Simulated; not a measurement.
HfSi4: results and run times by method

HfSi4 has 5 atoms, and is taken here with a charge of −1 and with spin multiplicity 2. A run at the CCSD(T)/def2-SVPD level (131 basis functions) needed 21 s, on 4 threads of an Intel Xeon Platinum 8581C (Emerald Rapids), building on an earlier run. Every run below took under a minute.

Neighbour distances: Hf–Si 2.56 Å, Si–Si 2.42 to 2.48 Å. Single points, run with an electronic-structure code. Settings: unrestricted; no search from other starts; core potential; started from an earlier run. Hardware for each run: 4 threads of an Intel Xeon Platinum 8581C (Emerald Rapids).

Method     Basis                       Energy (hartree)  Correlation energy (hartree)  Wall time  Notes
LDA        def2-TZVPD (215 functions)  −1201.34398       –                             1.9 s
BLYP-D4    def2-TZVPD (215 functions)  −1206.00074       –                             3.3 s
r²SCAN-D4  def2-TZVPD (215 functions)  −1205.93479       –                             7.0 s
BHLYP-D4   def2-TZVPD (215 functions)  −1205.86890       –                             8.5 s
PBE0-D4    def2-TZVPD (215 functions)  −1205.52914       –                             7.0 s
MP2        def2-TZVPD (215 functions)  −1203.91982       −0.79427                      5.5 s      20 frozen orbitals
CCSD(T)    def2-SVPD (131 functions)   −1203.42666       −0.70682                      21 s       20 frozen orbitals

No ratio to LDA/def2-TZVPD is drawn for the higher levels, because of different settings or a start from an earlier run. The highest filled level lies above zero in at least one run, where the extra charge is then held only by the finite basis. ⟨S²⟩ of the unrestricted determinant reaches 0.91, against 0.75 for a pure spin state. The T1 diagnostic reaches 0.052, so coupled cluster is less dependable here than usual.

The CCSD(T)/def2-SVPD run was launched with:
    dft run in.yaml --threads 4 --pin off --events-out ev --progress --plain --max-ram 4787MiB

Each time is the wall time of a single run on a shared host, where other jobs can slow it. The program was a development build of December 2026, and later builds may differ in speed. Results belong to these settings; their convergence is not shown here.
